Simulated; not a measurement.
# WNH2O2Cl at 3 levels of theory: results, times and hardware

WNH2O2Cl (SMILES [NH2][W](=[O])(=[O])[Cl]) has 7 atoms, and is taken here as neutral and with spin multiplicity 3, which need not be its ground state. A run at the CCSD(T)/def2-SVP level (102 basis functions) needed 52 s, on 2 threads of an Intel Xeon Platinum 8488C (Sapphire Rapids). Every run below took under a minute.

Neighbour distances: W–Cl 2.41 Å, W–O 1.71 Å, W–N 2.17 Å, N–H 1.02 Å. Single points, computed with an electronic-structure code. Settings: unrestricted; core potential. Each one ran with 2 threads of an Intel Xeon Platinum 8488C (Sapphire Rapids).

| Method | Basis | Energy (hartree) | Correlation energy (hartree) | Wall time | Notes |
| --- | --- | --- | --- | --- | --- |
| MP2 | def2-TZVPP (219 functions) | −732.75562 | −1.33262 | 14 s | 8 frozen orbitals |
| CCSD(T) | def2-SVP (102 functions) | −732.00943 | −1.03796 | 52 s | 8 frozen orbitals |

No cost ratio is given, since the runs differ in settings.

Another geometry was used too. Neighbour distances: W–Cl 2.29 Å, W–O 1.70 Å, W–N 1.93 Å, N–H 1.02 Å. Single point, run with an electronic-structure code. Settings: def2-TZVPD (224 functions); unrestricted; core potential. PBE0 took 38 s on 2 threads of an Intel Xeon Platinum 8488C (Sapphire Rapids). Result: energy −733.46161 hartree.

The CCSD(T)/def2-SVP run was launched with `dft run input.yaml --threads 2 --pin off --max-ram 5220MiB --events-out events.jsonl --progress --plain --runs-dir runs`.

Times are wall-clock times, each measured once on a host shared with other jobs, which makes it rough. The program was a development build of December 2026, and later builds may differ in speed. Unless noted, its times include a search for a lower state from other starts. Results belong to these settings; their convergence is not shown here.
